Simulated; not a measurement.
# Timings for Mg31SbO32: PBEsol and HSE06

The system is a supercell of composition Mg31SbO32 with a charge of −1 per cell. A run at the HSE06 level (64 atoms, 1×1×1 shifted k mesh) finished in 10 s, on one NVIDIA GB200 GPU and 8 threads of an Arm Neoverse V2. Every run below took under a minute.

Cell: 64 atoms, edges of 8.429 Å, angles of 90°, 9.36 Å³ per atom. Single point with forces, populations and analysis of states, run with an electronic-structure code. Settings: plane waves to 420 eV with PAW; a 1×1×1 shifted k mesh; no spin polarisation; symmetry off. HSE06 took 10 s on one NVIDIA GB200 GPU and 8 threads of an Arm Neoverse V2. Result: gap 1.99 eV, largest force 0.195 eV/Å.

Starting cell: 64 atoms, edges of 8.429 Å, angles of 90°, 9.36 Å³ per atom. Its atoms' positions may differ from those above. Relaxation of the atoms, run with an electronic-structure code. Further output: populations. Settings: plane waves to 420 eV with PAW; a 1×1×1 shifted k mesh; no spin polarisation; symmetry off. PBEsol took 5.9 s on one NVIDIA GB200 GPU and 8 threads of an Arm Neoverse V2. Result: gap 1.08 eV.

The HSE06 run was launched with `dft run in.yaml --threads 8 --pin off --max-ram 118750MiB --runs-dir r --events-out ev --progress --plain --backend cuda --devices 0, --max-vram 170GiB`.

Each time is the wall time of a single run on a shared host, where other jobs can slow it. Other jobs may have used the GPU too. The times of the program are those of a development build of December 2026. Gaps lie between the cell's highest filled and lowest empty level on the k mesh. The 1×1×1 mesh is coarse, and a denser one would cost more. The results hold for the settings shown, and need not be converged.
